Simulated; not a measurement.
# The cost of calculations on W24CuS48

The system is a supercell of composition W24CuS48. A run at the HSE06 level (73 atoms, 1×1×1 shifted k mesh) finished in 77 s, on one NVIDIA H100 GPU and 4 threads of an AMD EPYC 7R13 (Zen 3), building on an earlier run.

Cell: 73 atoms, edges of 10.833, 10.833 and 12.165 Å, angles of 90°, 90° and 120°, 16.93 Å³ per atom. Single points with forces, computed with an electronic-structure code. Settings: spin-polarised; total moment held. Hardware for each run: one NVIDIA H100 GPU and 4 threads of an AMD EPYC 7R13 (Zen 3).
- PBE (plane waves to 420 eV with PAW (an earlier set); 2×2×2 shifted mesh; started from an earlier run; also populations, field gradients and analysis of states): 24 s; no gap, largest force 0.105 eV/Å, net moment 1.00 μB
- r²SCAN (plane waves to 500 eV with PAW (an earlier set); 2×2×2 shifted mesh): 27 s; no gap, largest force 0.260 eV/Å, net moment 1.00 μB
- HSE06 (plane waves to 420 eV with PAW (an earlier set); 1×1×1 shifted mesh; started from an earlier run; also populations, field gradients and analysis of states): 77 s; largest force 0.545 eV/Å

No ratio to PBE is drawn for r²SCAN or HSE06, since the runs differ in settings. At one k point in this cell, the results of HSE06 may be off.

Each time is the wall time of a single run on a host shared with other jobs, which makes it rough. Other jobs may have used the GPU too. The program was a development build of December 2026, and later builds may differ in speed. With spin, its times can include a search for a lower state. Results belong to these settings; their convergence is not shown here.
